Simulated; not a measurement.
# Timings for CH3F2GaSe: HF and r²SCAN

CH3F2GaSe has 8 atoms, and is taken here as neutral and with spin multiplicity 1. A run at the r²SCAN-D4/def2-SVP level (121 basis functions) needed 3.3 s, on 2 threads of an Arm Neoverse V1.

Neighbour distances include: C–Se 1.72 Å, Ga–F 1.74 Å, C–F 1.37 Å, Ga–H 1.53 Å. No bond of normal length joins CHFSe and GaH2F, which come within 2.35 Å. Single points, computed with an electronic-structure code. Each one ran with 2 threads of an Arm Neoverse V1.
- r²SCAN-D4 (def2-SVP, 121 functions; no search from other starts): 3.3 s; energy −4565.14583 hartree, HOMO–LUMO gap 2.57 eV
- HF (STO-3G, 54 functions): 0.50 s; energy −4509.60511 hartree

No ratio is drawn from the two times, since the runs differ in settings.

The r²SCAN-D4/def2-SVP run was launched with `dft run input.yaml --threads 2 --pin off --max-ram 5220MiB --events-out events.jsonl --progress --plain --runs-dir runs`.

Each time is the wall time of a single run on a shared host, where other jobs can slow it. The times of the program are those of a development build of December 2026. Unless noted, its times include a search for a lower state from other starts. The results hold for the settings shown, and need not be converged.
